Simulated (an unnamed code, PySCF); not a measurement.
# What LDA and CCSD(T) cost for C5H4FN

C5H4FN (SMILES Fc1cccnc1) has 11 atoms, and is taken here as neutral and with spin multiplicity 1. A run at the CCSD(T)/def2-TZVPP level (273 basis functions) finished in 3.7 min in the unnamed code, on 4 threads of an AMD EPYC 7B13 (Zen 3).

Neighbour distances: C–F 1.34 Å, C–N 1.33 Å, C–C 1.38 to 1.39 Å, C–H 1.08 to 1.09 Å. Single points, computed with the unnamed code. Each run used 4 threads of an AMD EPYC 7B13 (Zen 3).

| Method | Basis | Energy (hartree) | Correlation energy (hartree) | HOMO–LUMO gap (eV) | Dipole (D) | Wall time | Notes |
| --- | --- | --- | --- | --- | --- | --- | --- |
| LDA | def2-TZVPP (273 functions) | −344.82101 | – | 3.94 | – | 1.4 s |  |
| BLYP-D4 | def2-TZVPP (273 functions) | −347.58407 | – | 4.14 | – | 2.2 s |  |
| B97M-V | def2-TZVPP (273 functions) | −347.62406 | – | 4.86 | – | 7.5 s |  |
| r²SCAN-D4 | def2-TZVPP (273 functions) | −347.47736 | – | 4.57 | 1.98 | 4.5 s | also forces |
| HSE06-D4 | def2-TZVPP (273 functions) | −347.25895 | – | 5.74 | – | 3.2 s |  |
| PBE0-D4 | def2-TZVPP (273 functions) | −347.27676 | – | 6.52 | – | 2.8 s |  |
| r²SCAN0-D4 | def2-TZVPP (273 functions) | −347.43151 | – | 6.72 | – | 4.4 s |  |
| B2PLYP | def2-TZVPP (273 functions) | −347.39398 | – | – | – | 7.0 s | 7 frozen orbitals |
| MP2 | def2-QZVPP (519 functions) | −346.99807 | −1.30587 | – | – | 27 s | 7 frozen orbitals |
| RPA@PBE | def2-TZVPP (273 functions) | −347.49311 | −1.88258 | – | – | 6.0 s | 7 frozen orbitals |
| CCSD(T) | def2-TZVPP (273 functions) | −346.97111 | −1.29337 | – | – | 3.7 min | 7 frozen orbitals |

At the same numerical settings on the same kind of machine, B2PLYP/def2-TZVPP took about 5.2 times as long as LDA/def2-TZVPP, RPA@PBE/def2-TZVPP about 4.4 times and CCSD(T)/def2-TZVPP about 160 times. No ratio to LDA/def2-TZVPP is drawn for r²SCAN-D4/def2-TZVPP or MP2/def2-QZVPP, since the runs differ in settings.

Neighbour distances: C–F 1.34 Å, C–N 1.33 Å, C–C 1.38 to 1.39 Å, C–H 1.08 to 1.09 Å. NMR calculations, computed with PySCF 2.14.0 (with in-house routines). Settings: pcSseg-2 (308 functions); density fitting. Each run used 1 thread of an Arm Neoverse V2.

| Method | Mean C shielding (ppm) | Mean H shielding (ppm) | HOMO–LUMO gap (eV) |
| --- | --- | --- | --- |
| KT3 | 46.7 | 23.76 | 4.38 |
| B97-2 | 40.2 | 23.53 | 6.21 |

The CCSD(T)/def2-TZVPP run was launched with `dft run in.yaml --threads 4 --pin off --events-out ev --progress --plain --max-ram 10444MiB`.

Times are wall-clock times, each measured once on a host shared with other jobs, which makes it rough. The unnamed code was a development build of December 2026, and later builds may differ in speed. Unless noted, its times include a search for a lower state from other starts. The results hold for the settings shown, and need not be converged.
